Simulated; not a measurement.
# How long does PBE0 take for GeS4?

GeS4 has 5 atoms, and is taken here with a charge of −1 and with spin multiplicity 2. A run at the PBE0-D4/def2-TZVPD level (238 basis functions) needed 18 s, on 4 threads of an Arm Neoverse V2. Every run below took under a minute.

Neighbour distances: Ge–S 2.27 Å, S–S 2.02 to 2.17 Å. Single points, computed with an electronic-structure code. Settings: def2-TZVPD (238 functions); unrestricted; no search from other starts. Hardware for each run: 4 threads of an Arm Neoverse V2.
- PBE-D4 (started from an earlier run): 6.5 s; energy −3668.99365 hartree
- r²SCAN-D4 (started from an earlier run): 16 s; energy −3669.84596 hartree
- PBE0-D4: 18 s; energy −3669.15044 hartree

No ratio to PBE-D4 is drawn for r²SCAN-D4 or PBE0-D4, because of different settings or a start from an earlier run. The highest filled level lies above zero in at least one run, where the extra charge is then held only by the finite basis.

The PBE0-D4 run was launched with `dft run in.yaml --threads 4 --pin off --events-out ev --progress --plain --max-ram 4787MiB`.

Each time is the wall time of a single run on a shared host, where other jobs can slow it. The program was a development build of December 2026, and later builds may differ in speed. The results hold for the settings shown, and need not be converged.
